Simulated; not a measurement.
# Sr5S5 at 3 levels of theory: results, times and hardware

Sr5S5 has 10 atoms, and is taken here with a charge of −1 and with spin multiplicity 2. A run at the PBE0-D4/def2-TZVPD level (395 basis functions) finished in 6.0 s, on one NVIDIA H100 GPU and 2 threads of an AMD EPYC 7R13 (Zen 3). Every run below took under ten seconds.

Neighbour distances: Sr–Sr 3.77 to 3.93 Å, Sr–S 2.73 to 3.62 Å. Single points, computed with an electronic-structure code. Settings: def2-TZVPD (395 functions); unrestricted; no search from other starts; core potential. Each run used one NVIDIA H100 GPU and 2 threads of an AMD EPYC 7R13 (Zen 3).

| Method | Energy (hartree) | Wall time | Notes |
| --- | --- | --- | --- |
| PBE-D4 | −2144.47898 | 4.2 s | started from an earlier run |
| LC-ωPBE | −2144.81699 | 8.0 s | started from an earlier run |
| PBE0-D4 | −2144.60664 | 6.0 s |  |

No ratio to PBE-D4 is drawn for LC-ωPBE or PBE0-D4, because of different settings or a start from an earlier run. The highest filled level lies above zero in at least one run, where the extra charge is then held only by the finite basis.

The PBE0-D4 run was launched with `dft run in.yaml --threads 2 --pin off --events-out ev --progress --plain --max-ram 20480MiB --backend cuda --devices 0, --max-vram 18GiB`.

Each time is the wall time of a single run on a host shared with other jobs, which makes it rough. Other jobs may have used the GPU too. The times of the program are those of a development build of December 2026. Results belong to these settings; their convergence is not shown here.
